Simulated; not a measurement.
# Timings for NaSr2: PBE and r²SCAN

The system is a crystal of composition NaSr2. A run at the r²SCAN level (3 atoms, 12×12×12 k mesh) took 19 s, on 1 thread of an AMD EPYC 9R45 (Zen 5). Every run below took under a minute.

Cell: 3 atoms, space group I4/mmm, edges of 8.190 Å, angles of 148.8°, 148.8° and 44.7°, 49.01 Å³ per atom. Single points with forces and stress, computed with an electronic-structure code. Settings: a 12×12×12 k mesh; no spin polarisation. Each one ran with 1 thread of an AMD EPYC 9R45 (Zen 5).
- PBE (plane waves to 420 eV with PAW; also bands on a path, DOS, Bader charges, populations and fields on a grid): 31 s; no gap, pressure 0.0 GPa, largest force 0.001 eV/Å
- r²SCAN (plane waves to 500 eV with PAW): 19 s; no gap, pressure 0.3 GPa, largest force 0.037 eV/Å

No cost ratio is given, since the runs differ in settings.

The r²SCAN run was launched with `dft run input.yaml --threads 1 --pin off --max-ram 2560MiB --backend cpu --events-out ev --progress --plain --runs-dir out`.

Times are wall-clock times, each measured once on a host shared with other jobs, which makes it rough. The program was a development build of December 2026, and later builds may differ in speed. The results hold for the settings shown, and need not be converged.
